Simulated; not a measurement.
# AlGeSiH5F at 3 levels of theory: results, times and hardware

AlGeSiH5F has 9 atoms, and is taken here with a charge of +1 and with spin multiplicity 1. A run at the CCSD(T)/def2-SVP level (107 basis functions) needed 7.5 s, on 2 threads of an Intel Xeon 6975P-C (Granite Rapids). Every run below took under ten seconds.

Neighbour distances include: Ge–Si 2.42 Å, Ge–F 2.04 Å, Al–Si 2.46 Å, Al–F 1.80 Å. Single points, run with an electronic-structure code. Hardware for each run: 2 threads of an Intel Xeon 6975P-C (Granite Rapids).
- PBE0 (def2-TZVPD, 225 functions; also forces): 6.6 s; energy −2711.02801 hartree, HOMO–LUMO gap 5.80 eV
- MP2 (def2-TZVPP, 233 functions; 20 frozen orbitals): 6.3 s; energy −2709.12707 hartree, correlation energy −0.68148 hartree
- CCSD(T) (def2-SVP, 107 functions; 20 frozen orbitals): 7.5 s; energy −2708.47948 hartree, correlation energy −0.61080 hartree

No ratio to PBE0/def2-TZVPD is drawn for MP2/def2-TZVPP or CCSD(T)/def2-SVP, since the runs differ in settings.

The CCSD(T)/def2-SVP run was launched with `dft run input.yaml --threads 2 --pin off --max-ram 4350MiB --events-out events.jsonl --progress --plain --runs-dir runs`.

Each time is the wall time of a single run on a shared host, where other jobs can slow it. The program was a development build of December 2026, and later builds may differ in speed. Unless noted, its times include a search for a lower state from other starts. Results belong to these settings; their convergence is not shown here.
